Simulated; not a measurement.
# C4H8AlF at 2 levels of theory: results, times and hardware

C4H8AlF (SMILES C[C-]1[CH+][F+][AlH2-][CH2]1) has 14 atoms, and is taken here as neutral and with spin multiplicity 1. A run at the r²SCAN-D4/def2-SVP level (128 basis functions) needed 3.3 s, on 2 threads of an Arm Neoverse V1. Every run below took under ten seconds.

Neighbour distances include: Al–F 1.95 Å, Al–C 2.05 Å, C–F 1.41 Å, C–C 1.33 to 1.49 Å. Single points, run with an electronic-structure code. Hardware for each run: 2 threads of an Arm Neoverse V1.
- r²SCAN-D4 (def2-SVP, 128 functions; no search from other starts): 3.3 s; energy −499.04103 hartree
- HF (STO-3G, 42 functions): 0.24 s; energy −491.32663 hartree

No cost ratio is given, since the runs differ in settings.

The r²SCAN-D4/def2-SVP run was launched with `dft run input.yaml --threads 2 --pin off --max-ram 4350MiB --events-out events.jsonl --progress --plain --runs-dir runs`.

Each time is the wall time of a single run on a shared host, where other jobs can slow it. The program was a development build of December 2026, and later builds may differ in speed. Unless noted, its times include a search for a lower state from other starts. The results hold for the settings shown, and need not be converged.
